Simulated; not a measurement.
# Timings for C4H10FNSi: r²SCAN, CCSD(T) and more

C4H10FNSi (SMILES F[SiH2]N1CCCC1) has 17 atoms, and is taken here as neutral and with spin multiplicity 1. A run at the CCSD(T)/def2-SVP level (152 basis functions) finished in 76 s, on 2 threads of an Intel Xeon at 2.7 GHz. Every run below took under five minutes.

Neighbour distances include: Si–F 1.64 Å, Si–N 1.71 Å, C–N 1.47 Å, C–C 1.53 Å. Single points, run with an electronic-structure code. Each one ran with 2 threads of an Intel Xeon at 2.7 GHz.

| Method | Basis | Energy (hartree) | Correlation energy (hartree) | Wall time | Notes |
| --- | --- | --- | --- | --- | --- |
| MP2 | def2-TZVPP (368 functions) | −601.59953 | −1.26286 | 20 s | 11 frozen orbitals |
| CCSD(T) | def2-SVP (152 functions) | −600.97769 | −1.10920 | 76 s | 11 frozen orbitals |

No ratio is drawn from the two times, since the runs differ in settings.

Another geometry was used too. Neighbour distances include: Si–F 1.61 Å, Si–N 1.71 Å, C–N 1.45 Å, C–C 1.54 Å. Single point, computed with an electronic-structure code. Settings: def2-SVP (152 functions); no search from other starts. r²SCAN-D4 took 4.2 s on 2 threads of an Intel Xeon at 2.7 GHz. Result: energy −602.07447 hartree.

The CCSD(T)/def2-SVP run was launched with `dft run input.yaml --threads 2 --pin off --max-ram 5220MiB --events-out events.jsonl --progress --plain --runs-dir runs`.

Times are wall-clock times, each measured once on a host shared with other jobs, which makes it rough. The program was a development build of December 2026, and later builds may differ in speed. Unless noted, its times include a search for a lower state from other starts. Results belong to these settings; their convergence is not shown here.
